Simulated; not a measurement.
What PBE and r²SCAN cost for Sr3Mn2O7

The system is a crystal of composition Sr3Mn2O7. A run at the r²SCAN level (12 atoms, 14×14×14 k mesh) needed 2.5 min, on 4 threads of an Intel Xeon 6975P-C (Granite Rapids). Every run below took under five minutes.

Cell: 12 atoms, space group I4/mmm, edges of 10.462 Å, angles of 158.7°, 158.7° and 30.3°, 12.60 Å³ per atom. Single points with forces, stress, bands on a path and populations, run with an electronic-structure code. Settings: a 14×14×14 k mesh; spin-polarised. Each run used 4 threads of an Intel Xeon 6975P-C (Granite Rapids).

Method  Basis        Gap (eV)  Pressure (GPa)  Largest force (eV/Å)  Net moment (μB)  Wall time  Notes
PBE+U   PAW, 420 eV  none      0.0             0.000                 6.24             2.3 min    U = 3.9 eV on Mn
r²SCAN  PAW, 500 eV  none      −6.7            0.541                 6.03             2.5 min

No ratio is drawn from the two times, since the runs differ in settings.

The r²SCAN run was launched with:
    dft run input.yaml --threads 4 --pin off --max-ram 10240MiB --backend cpu --events-out ev --progress --plain --runs-dir out

Times are wall-clock times, each measured once on a host shared with other jobs, which makes it rough. The times of the program are those of a development build of December 2026. With spin, its times can include a search for a lower state. Some runs may not have reached the lowest state. The results hold for the settings shown, and need not be converged.
